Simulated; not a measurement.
# CH4BInSi: results and run times by method

CH4BInSi has 8 atoms, and is taken here as neutral and with spin multiplicity 3, which need not be its ground state. A run at the PBE0/def2-TZVPD level (209 basis functions) finished in 2.6 min, on 1 thread of an AMD EPYC (Zen 3). Every run below took under five minutes.

Neighbour distances include: In–C 2.33 Å, Si–C 1.82 Å, B–C 1.36 Å, Si–H 1.50 to 1.52 Å. Single point, computed with an electronic-structure code. Settings: def2-TZVPD (209 functions); unrestricted; core potential. PBE0 took 2.6 min on 1 thread of an AMD EPYC (Zen 3). Result: energy −544.68023 hartree.

Another geometry was used too. Neighbour distances include: In–C 2.37 Å, Si–C 1.84 Å, B–C 1.36 Å, Si–H 1.48 to 1.54 Å. Single point, computed with an electronic-structure code. Settings: def2-SVP (92 functions); unrestricted; no search from other starts; core potential. r²SCAN-D4 took 21 s on 1 thread of an AMD EPYC (Zen 3). Result: energy −544.71040 hartree.

The PBE0/def2-TZVPD run was launched with `dft run input.yaml --threads 1 --pin off --max-ram 2610MiB --events-out events.jsonl --progress --plain --runs-dir runs`.

Times are wall-clock times, each measured once on a host shared with other jobs, which makes it rough. The times of the program are those of a development build of December 2026. Unless noted, its times include a search for a lower state from other starts. The results hold for the settings shown, and need not be converged.
